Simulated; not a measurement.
# Timings for LaRu2Al2B: PBE, r²SCAN and more

The system is a crystal of composition LaRu2Al2B. A relaxation of cell and atoms at the r²SCAN level (6 atoms, 8×8×6 k mesh) took 70 s, on 2 threads of an Arm Neoverse V2.

Starting cell: 6 atoms, space group P4/mmm, edges of 4.210, 4.210 and 5.661 Å, angles of 90°, 16.73 Å³ per atom. Relaxations of cell and atoms, run with an electronic-structure code. Settings: no spin polarisation.
- PBE (plane waves to 420 eV with PAW; 10×10×8 mesh): 56 s on 1 thread of an Intel Xeon 6975P-C (Granite Rapids); relaxed volume 16.91 Å³/atom, no gap
- PBEsol (plane waves to 420 eV with PAW; 12×12×10 mesh): 3.1 min on 1 thread of an Intel Xeon Platinum 8259CL (Cascade Lake); relaxed volume 16.42 Å³/atom, no gap
- r²SCAN (plane waves to 500 eV with PAW; 8×8×6 mesh; also fields on a grid): 70 s on 2 threads of an Arm Neoverse V2; relaxed volume 16.80 Å³/atom, no gap

No ratio to PBE is drawn for r²SCAN, since the runs differ in hardware and settings.

The r²SCAN run was launched with `dft run input.yaml --threads 2 --pin off --max-ram 5120MiB --backend cpu --events-out ev --progress --plain --runs-dir out`.

Each time is the wall time of a single run on a host shared with other jobs, which makes it rough. The program was a development build of December 2026, and later builds may differ in speed. The results hold for the settings shown, and need not be converged.
